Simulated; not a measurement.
# The cost of calculations on C4H13AlO

C4H13AlO has 19 atoms, and is taken here as neutral and with spin multiplicity 1. A run at the CCSD(T)/def2-TZVPP level (379 basis functions) took 9.5 s, on one NVIDIA H100 GPU and 4 threads of an AMD EPYC 7R13 (Zen 3).

Neighbour distances: Al–O 1.70 Å, Al–C 1.95 Å, C–O 1.39 Å, C–H 1.09 to 1.10 Å. No bond of normal length joins C3H9AlO and CH4, which come within 2.72 Å. The geometry need not be a minimum. Single points, run with an electronic-structure code.

| Method | Basis | Energy (hartree) | Correlation energy (hartree) | HOMO–LUMO gap (eV) | Wall time | Hardware | Notes |
| --- | --- | --- | --- | --- | --- | --- | --- |
| BLYP-D4 | def2-TZVPP (379 functions) | −477.97782 | – | – | 2.3 s | 1 × NVIDIA H100 + 4 threads, AMD EPYC 7R13 (Zen 3) |  |
| PBE-D4 | def2-TZVPP (379 functions) | −477.61741 | – | – | 2.5 s | 1 × NVIDIA H100 + 4 threads, AMD EPYC 7R13 (Zen 3) |  |
| B97M-V | def2-TZVPP (379 functions) | −477.99158 | – | – | 3.3 s | 1 × NVIDIA H100 + 4 threads, AMD EPYC 7R13 (Zen 3) |  |
| r²SCAN-D4 | def2-TZVPP (379 functions) | −477.90182 | – | – | 2.2 s | 1 × NVIDIA H100 + 4 threads, AMD EPYC 7R13 (Zen 3) |  |
| HF | STO-3G (47 functions) | −470.12218 | – | – | 0.25 s | 4 threads, AMD EPYC 7R13 (Zen 3) |  |
| B3LYP-D4 | def2-TZVPP (379 functions) | −478.12890 | – | – | 2.5 s | 1 × NVIDIA H100 + 4 threads, AMD EPYC 7R13 (Zen 3) |  |
| PBE0-D4 | def2-TZVPP (379 functions) | −477.67446 | – | 7.76 | 2.2 s | 1 × NVIDIA H100 + 4 threads, AMD EPYC 7R13 (Zen 3) |  |
| ωB97M-V | def2-TZVPP (379 functions) | −477.91612 | – | – | 2.9 s | 1 × NVIDIA H100 + 4 threads, AMD EPYC 7R13 (Zen 3) |  |
| PBE-QIDH | def2-TZVPP (379 functions) | −477.54849 | – | – | 2.9 s | 1 × NVIDIA H100 + 4 threads, AMD EPYC 7R13 (Zen 3) | 10 frozen orbitals |
| MP2 | def2-QZVPP (745 functions) | −477.12744 | −1.12535 | – | 5.0 s | 1 × NVIDIA H100 + 4 threads, AMD EPYC 7R13 (Zen 3) | 10 frozen orbitals |
| RPA@PBE | def2-TZVPP (379 functions) | −477.70991 | −1.79003 | – | 3.8 s | 1 × NVIDIA H100 + 4 threads, AMD EPYC 7R13 (Zen 3) | 10 frozen orbitals |
| CCSD(T) | def2-TZVPP (379 functions) | −477.14609 | −1.16311 | – | 9.5 s | 1 × NVIDIA H100 + 4 threads, AMD EPYC 7R13 (Zen 3) | 10 frozen orbitals |

No ratio to PBE-D4/def2-TZVPP is drawn for the higher levels, because of different settings or a GPU on a shared host.

The CCSD(T)/def2-TZVPP run was launched with `dft run in.yaml --threads 4 --pin off --events-out ev --progress --plain --max-ram 46080MiB --backend cuda --devices 0, --max-vram 37GiB`.

Each time is the wall time of a single run on a shared host, where other jobs can slow it. Other jobs may have used the GPU too. The times of the program are those of a development build of December 2026. Unless noted, its times include a search for a lower state from other starts. Results belong to these settings; their convergence is not shown here.
